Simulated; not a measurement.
# Timings for Na3CuO2: PBEsol and r²SCAN

The system is a crystal of composition Na3CuO2. A relaxation of cell and atoms at the r²SCAN+rVV10 level (12 atoms, 4×4×4 k mesh) needed 41 s, on 4 threads of an Arm Neoverse V1. Every run below took under a minute.

Starting cell: 12 atoms, space group R-3c, edges of 5.936 Å, angles of 68.6°, 14.56 Å³ per atom. Relaxation of cell and atoms, computed with an electronic-structure code. Settings: plane waves to 500 eV with PAW; a 4×4×4 k mesh; no spin polarisation. r²SCAN+rVV10 took 41 s on 4 threads of an Arm Neoverse V1. Result: relaxed volume 14.16 Å³/atom, gap 2.28 eV.

Starting cell: 12 atoms, space group R-3c, edges of 6.012 Å, angles of 68.1°, 14.99 Å³ per atom. Relaxation of cell and atoms, computed with an electronic-structure code. Settings: plane waves to 420 eV with PAW; a 4×4×4 k mesh; no spin polarisation. PBEsol took 17 s on 4 threads of an Arm Neoverse V1. Result: relaxed volume 14.56 Å³/atom, gap 1.73 eV.

The r²SCAN+rVV10 run was launched with `dft run input.yaml --threads 4 --pin off --max-ram 4608MiB --backend cpu --events-out ev --progress --plain --runs-dir out`.

Each time is the wall time of a single run on a host shared with other jobs, which makes it rough. The times of the program are those of a development build of December 2026. Gaps are read on the k mesh, which can miss the band edges. The results hold for the settings shown, and need not be converged.
